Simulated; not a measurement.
# How long does PBE0 take for CHBrI?

CHBrI (SMILES Br[CH+]I) has 4 atoms, and is taken here with a charge of +1 and with spin multiplicity 3, which need not be its ground state. A run at the PBE0/def2-TZVPD level (162 basis functions) finished in 37 s, on 2 threads of an Intel Xeon at 2.5 GHz (Skylake/Cascade Lake). Every run below took under a minute.

Neighbour distances: C–I 1.97 Å, C–Br 1.78 Å, C–H 1.09 Å. Single point, computed with an electronic-structure code. Settings: def2-TZVPD (162 functions); unrestricted; core potential. PBE0 took 37 s on 2 threads of an Intel Xeon at 2.5 GHz (Skylake/Cascade Lake). Result: energy −2909.81641 hartree.

Another geometry was used too. Neighbour distances: C–I 2.02 Å, C–Br 1.79 Å, C–H 1.09 Å. Single point, run with an electronic-structure code. Settings: def2-SVP (77 functions); unrestricted; no search from other starts; core potential. r²SCAN-D4 took 5.4 s on 2 threads of an Intel Xeon at 2.5 GHz (Skylake/Cascade Lake). Result: energy −2909.86914 hartree.

The PBE0/def2-TZVPD run was launched with `dft run input.yaml --threads 2 --pin off --max-ram 4350MiB --events-out events.jsonl --progress --plain --runs-dir runs`.

Times are wall-clock times, each measured once on a host shared with other jobs, which makes it rough. The program was a development build of December 2026, and later builds may differ in speed. Unless noted, its times include a search for a lower state from other starts. Results belong to these settings; their convergence is not shown here.
